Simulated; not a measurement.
What BLYP and CCSD(T) cost for SnHOBrF

SnHOBrF (SMILES [OH][Sn]([F])[Br]) has 5 atoms, and is taken here as neutral and with spin multiplicity 4, which need not be its ground state. A run at the CCSD(T)/def2-SVP level (91 basis functions) needed 1.8 min, on 1 thread of an AMD EPYC 9R45 (Zen 5). Every run below took under five minutes.

Neighbour distances: Sn–Br 2.50 Å, Sn–F 1.91 Å, Sn–O 1.96 Å, O–H 0.96 Å. Single points, run with an electronic-structure code. Settings: def2-SVP (91 functions); unrestricted; core potential. Hardware for each run: 1 thread of an AMD EPYC 9R45 (Zen 5).

Method   Energy (hartree)  Correlation energy (hartree)  Wall time  Notes
BLYP     −2963.46446       –                             9.9 s
revPBE   −2963.27734       –                             9.9 s
r²SCAN   −2963.49837       –                             23 s
HF       −2960.03346       –                             28 s
B3LYP    −2963.59196       –                             15 s
BHLYP    −2963.32517       –                             22 s
PBE0     −2963.02723       –                             16 s
MP2      −2960.68388       −0.65041                      24 s       15 frozen orbitals
CCSD(T)  −2960.72152       −0.68806                      1.8 min    15 frozen orbitals

No ratio to BLYP is drawn for the higher levels, because of different settings or searches for a lower state. MP2 gives 95 % of the correlation energy of CCSD(T).

The CCSD(T) run was launched with:
    dft run in.yaml --threads 1 --pin off --max-ram 2610MiB --events-out events.jsonl --progress --plain --runs-dir runs

Each time is the wall time of a single run on a shared host, where other jobs can slow it. The times of the program are those of a development build of December 2026. Unless noted, its times include a search for a lower state from other starts. Results belong to these settings; their convergence is not shown here.
